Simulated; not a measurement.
# How long does HSE06 take for Ag8In3Ga5S16?

The system is a periodic cell of composition Ag8In3Ga5S16. A run at the HSE06 level (64 atoms, 1×1×1 k mesh) took 24 s, on one NVIDIA GB200 GPU and 8 threads of an Arm Neoverse V2. Every run below took under a minute.

Cell: 64 atoms, space group P1, edges of 11.420, 11.403 and 10.808 Å, angles of 90°, 21.99 Å³ per atom. Single point with forces, populations and analysis of states, run with an electronic-structure code. Settings: plane waves to 420 eV with PAW; a 1×1×1 k mesh; no spin polarisation. HSE06 took 24 s on one NVIDIA GB200 GPU and 8 threads of an Arm Neoverse V2. Result: gap 1.86 eV, largest force 0.532 eV/Å.

The forces show that the atoms are well away from equilibrium.

Starting cell: 64 atoms, space group P1, edges of 11.419, 11.419 and 10.812 Å, angles of 90°, 22.03 Å³ per atom. Relaxation of the atoms and part of the cell, computed with an electronic-structure code. Further output: populations. Settings: plane waves to 420 eV with PAW; a 1×1×1 shifted k mesh; no spin polarisation; symmetry off. PBEsol took 7.2 s on one NVIDIA GB200 GPU and 8 threads of an Arm Neoverse V2. Result: relaxed volume 21.99 Å³/atom, gap 1.60 eV.

The HSE06 run was launched with `dft run in.yaml --threads 8 --pin off --max-ram 118750MiB --runs-dir r --events-out ev --progress --plain --backend cuda --devices 0, --max-vram 170GiB`.

Each time is the wall time of a single run on a host shared with other jobs, which makes it rough. Other jobs may have used the GPU too. The program was a development build of December 2026, and later builds may differ in speed. Gaps are read on the k mesh, which can miss the band edges. The results hold for the settings shown, and need not be converged.
